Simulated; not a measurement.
# C2H6OSi at 11 levels of theory: results, times and hardware

C2H6OSi (SMILES OC1C[SiH2]1) has 10 atoms, and is taken here as neutral and with spin multiplicity 1. A run at the CCSD(T)/def2-TZVPP level (219 basis functions) needed 28 s, on 2 threads of an Intel Xeon 6975P-C (Granite Rapids). Every run below took under a minute.

Neighbour distances include: Si–C 1.86 Å, C–O 1.40 Å, C–C 1.54 Å, Si–H 1.48 Å. Single points, run with an electronic-structure code. Each one ran with 2 threads of an Intel Xeon 6975P-C (Granite Rapids).

| Method | Basis | Energy (hartree) | Correlation energy (hartree) | HOMO–LUMO gap (eV) | Dipole (D) | Wall time | Notes |
| --- | --- | --- | --- | --- | --- | --- | --- |
| BLYP-D4 | def2-TZVPP (219 functions) | −444.50533 | – | 5.00 | – | 1.4 s |  |
| revPBE-D4 | def2-TZVPP (219 functions) | −444.46645 | – | 5.06 | – | 1.4 s |  |
| B97M-V | def2-TZVPP (219 functions) | −444.45638 | – | 5.47 | – | 4.9 s |  |
| r²SCAN-D4 | def2-TZVPP (219 functions) | −444.44001 | – | 5.57 | 1.53 | 3.0 s | also forces |
| BHLYP-D4 | def2-TZVPP (219 functions) | −444.46739 | – | 8.86 | – | 2.0 s |  |
| HSE06-D4 | def2-TZVPP (219 functions) | −444.24288 | – | 6.25 | – | 2.2 s |  |
| PBE0-D4 | def2-TZVPP (219 functions) | −444.25819 | – | 7.02 | – | 2.0 s |  |
| PBE-QIDH | def2-TZVPP (219 functions) | −444.14343 | – | – | – | 3.7 s | 8 frozen orbitals |
| MP2 | def2-QZVPP (421 functions) | −443.79996 | −0.75333 | – | – | 15 s | 8 frozen orbitals |
| RPA@PBE | def2-TZVPP (219 functions) | −444.14903 | −1.16515 | – | – | 4.5 s | 8 frozen orbitals |
| CCSD(T) | def2-TZVPP (219 functions) | −443.79939 | −0.76907 | – | – | 28 s | 8 frozen orbitals |

On like hardware and at like settings, PBE-QIDH/def2-TZVPP took about 2.5 times as long as BLYP-D4/def2-TZVPP, RPA@PBE/def2-TZVPP about 3.1 times and CCSD(T)/def2-TZVPP about 19 times. No ratio to BLYP-D4/def2-TZVPP is drawn for r²SCAN-D4/def2-TZVPP or MP2/def2-QZVPP, since the runs differ in settings.

The CCSD(T)/def2-TZVPP run was launched with `dft run in.yaml --threads 2 --pin off --events-out ev --progress --plain --max-ram 4352MiB`.

Each time is the wall time of a single run on a host shared with other jobs, which makes it rough. The program was a development build of December 2026, and later builds may differ in speed. Unless noted, its times include a search for a lower state from other starts. Results belong to these settings; their convergence is not shown here.
